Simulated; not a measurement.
# What PBE and MP2 cost for Zn2Se2

Zn2Se2 has 4 atoms, and is taken here with a charge of −1 and with spin multiplicity 4, which need not be its ground state. A run at the MP2/def2-TZVPD level (216 basis functions) finished in 14 s, on 4 threads of an Intel Xeon 6975P-C (Granite Rapids), building on an earlier run. Every run below took under a minute.

Neighbour distances: Zn–Se 2.49 Å. Single points, computed with an electronic-structure code. Settings: unrestricted; no search from other starts. Each one ran with 4 threads of an Intel Xeon 6975P-C (Granite Rapids).

| Method | Basis | Energy (hartree) | Correlation energy (hartree) | Wall time | Notes |
| --- | --- | --- | --- | --- | --- |
| PBE-D4 | def2-TZVPD (216 functions) | −8360.77509 | – | 3.2 s | started from an earlier run |
| r²SCAN-D4 | def2-TZVPD (216 functions) | −8361.97558 | – | 7.5 s | started from an earlier run |
| HF | STO-3G (72 functions) | −8262.15921 | – | 8.0 s |  |
| CAM-B3LYP-D4 | def2-TZVPD (216 functions) | −8362.48145 | – | 8.5 s | started from an earlier run |
| HSE06-D4 | def2-TZVPD (216 functions) | −8360.96268 | – | 7.0 s | started from an earlier run |
| PBE0-D4 | def2-TZVPD (216 functions) | −8360.95888 | – | 8.0 s | started from an earlier run |
| MP2 | def2-TZVPD (216 functions) | −8356.75641 | −1.34194 | 14 s | 36 frozen orbitals; started from an earlier run |

No ratio to PBE-D4/def2-TZVPD is drawn for the higher levels, because of a start from an earlier run. The highest filled level lies above zero in at least one run, where the extra charge is then held only by the finite basis. ⟨S²⟩ of the unrestricted determinant reaches 4.81, against 3.75 for a pure spin state.

The MP2/def2-TZVPD run was launched with `dft run in.yaml --threads 4 --pin off --events-out ev --progress --plain --max-ram 4787MiB`.

Times are wall-clock times, each measured once on a shared host, where other jobs can slow it. The program was a development build of December 2026, and later builds may differ in speed. The results hold for the settings shown, and need not be converged.
